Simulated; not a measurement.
How long does r²SCAN take for B2SiNH3?

B2SiNH3 has 7 atoms, and is taken here as neutral and with spin multiplicity 1. A run at the r²SCAN-D4/def2-SVP level (75 basis functions) took 2.1 s, on 1 thread of an Arm Neoverse V1. Every run below took under ten seconds.

Neighbour distances: B–Si 1.90 Å, B–N 1.25 to 1.40 Å, Si–H 1.48 Å, B–H 1.14 to 1.19 Å. Single points, run with an electronic-structure code. Each run used 1 thread of an Arm Neoverse V1.

Method     Basis                    Energy (hartree)  Wall time  Notes
r²SCAN-D4  def2-SVP (75 functions)  −395.41398        2.1 s      no search from other starts
HF         STO-3G (27 functions)    −389.76258        0.16 s

No cost ratio is given, since the runs differ in settings.

The r²SCAN-D4/def2-SVP run was launched with:
    dft run input.yaml --threads 1 --pin off --max-ram 2610MiB --events-out events.jsonl --progress --plain --runs-dir runs

Each time is the wall time of a single run on a shared host, where other jobs can slow it. The times of the program are those of a development build of December 2026. Unless noted, its times include a search for a lower state from other starts. Results belong to these settings; their convergence is not shown here.
